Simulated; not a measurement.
# CH6MgOSSi: results and run times by method

CH6MgOSSi has 11 atoms, and is taken here with a charge of +1 and with spin multiplicity 2. A run at the CCSD(T)/def2-TZVPP level (262 basis functions) took 22 s, on one NVIDIA H100 GPU and 2 threads of an AMD EPYC 7R13 (Zen 3). Every run below took under five minutes.

Neighbour distances include: Mg–S 2.28 Å, C–S 1.83 Å, Si–O 1.61 Å, Mg–O 1.79 Å. Single points, run with an electronic-structure code. Settings: unrestricted.

| Method | Basis | Energy (hartree) | Correlation energy (hartree) | Wall time | Hardware | Notes |
| --- | --- | --- | --- | --- | --- | --- |
| PBE-D4 | def2-TZVPP (262 functions) | −1003.99938 | – | 36 s | 2 threads, AMD EPYC 7R13 (Zen 3) |  |
| r²SCAN-D4 | def2-TZVPP (262 functions) | −1004.44045 | – | 61 s | 2 threads, AMD EPYC 7R13 (Zen 3) |  |
| B3LYP-D4 | def2-TZVPP (262 functions) | −1004.65287 | – | 64 s | 2 threads, AMD EPYC 7R13 (Zen 3) |  |
| PBE0-D4 | def2-TZVPP (262 functions) | −1004.07581 | – | 72 s | 2 threads, AMD EPYC 7R13 (Zen 3) |  |
| ωB97M-V | def2-TZVPP (262 functions) | −1004.46020 | – | 54 s | 2 threads, AMD EPYC 7R13 (Zen 3) |  |
| B2PLYP | def2-TZVPP (262 functions) | −1004.17232 | – | 21 s | 2 threads, AMD EPYC 7R13 (Zen 3) | 13 frozen orbitals |
| MP2 | def2-QZVPP (497 functions) | −1003.21670 | −0.96163 | 9.0 s | 1 × NVIDIA H100 + 2 threads, AMD EPYC 7R13 (Zen 3) | 13 frozen orbitals |
| CCSD(T) | def2-TZVPP (262 functions) | −1003.17496 | −0.95684 | 22 s | 1 × NVIDIA H100 + 2 threads, AMD EPYC 7R13 (Zen 3) | 13 frozen orbitals |

No ratio to PBE-D4/def2-TZVPP is drawn for the higher levels, because of different hardware or settings or searches for a lower state.

The CCSD(T)/def2-TZVPP run was launched with `dft run in.yaml --threads 2 --pin off --events-out ev --progress --plain --max-ram 32768MiB --backend cuda --devices 0, --max-vram 18GiB`.

Times are wall-clock times, each measured once on a shared host, where other jobs can slow it. Other jobs may have used the GPU too. The program was a development build of December 2026, and later builds may differ in speed. Unless noted, its times include a search for a lower state from other starts. Results belong to these settings; their convergence is not shown here.
